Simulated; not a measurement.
# The cost of calculations on GaSi2H2ClF2

GaSi2H2ClF2 has 8 atoms, and is taken here as neutral and with spin multiplicity 1. A run at the r²SCAN-D4/def2-SVP level (124 basis functions) took 1.5 s, on 2 threads of an Intel Xeon 6975P-C (Granite Rapids). Every run below took under ten seconds.

Neighbour distances include: Ga–Cl 2.77 Å, Ga–Si 2.78 Å, Ga–F 1.93 Å, Si–Cl 2.16 Å. Single points, computed with an electronic-structure code. Each run used 2 threads of an Intel Xeon 6975P-C (Granite Rapids).

| Method | Basis | Energy (hartree) | HOMO–LUMO gap (eV) | Wall time | Notes |
| --- | --- | --- | --- | --- | --- |
| r²SCAN-D4 | def2-SVP (124 functions) | −3164.12655 | 2.27 | 1.5 s | no search from other starts |
| HF | STO-3G (57 functions) | −3123.87141 | – | 1.2 s |  |

No ratio is drawn from the two times, since the runs differ in settings.

The r²SCAN-D4/def2-SVP run was launched with `dft run input.yaml --threads 2 --pin off --max-ram 4350MiB --events-out events.jsonl --progress --plain --runs-dir runs`.

Times are wall-clock times, each measured once on a host shared with other jobs, which makes it rough. The program was a development build of December 2026, and later builds may differ in speed. Unless noted, its times include a search for a lower state from other starts. The results hold for the settings shown, and need not be converged.
